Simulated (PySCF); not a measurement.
# Timings for CH10OSi3: PW91 and PBE0

CH10OSi3 (SMILES CO[SiH2][SiH2][SiH3]) has 15 atoms, and is taken here as neutral and with spin multiplicity 1. An NMR calculation at the PBE0/pcSseg-1 level (156 basis functions) took 41 s in PySCF, on 1 thread of an Arm Neoverse N1.

Neighbour distances include: Si–Si 2.30 to 2.31 Å, Si–O 1.62 Å, C–O 1.39 Å, Si–H 1.46 to 1.48 Å. NMR calculations, run with PySCF 2.14.0 (with in-house routines). Settings: density fitting. Hardware for each run: 1 thread of an Arm Neoverse N1.
- PW91 (IGLO-II, 209 functions): 42 s; mean C shielding 126.1 ppm, mean H shielding 27.85 ppm, HOMO–LUMO gap 5.42 eV
- PBE0 (pcSseg-1, 156 functions; also field gradients and fields on a grid): 41 s; mean C shielding 130.5 ppm, mean H shielding 27.85 ppm, HOMO–LUMO gap 7.67 eV

No cost ratio is given, since the runs differ in settings.

Each time is the wall time of a single run on a host shared with other jobs, which makes it rough. The results hold for the settings shown, and need not be converged.
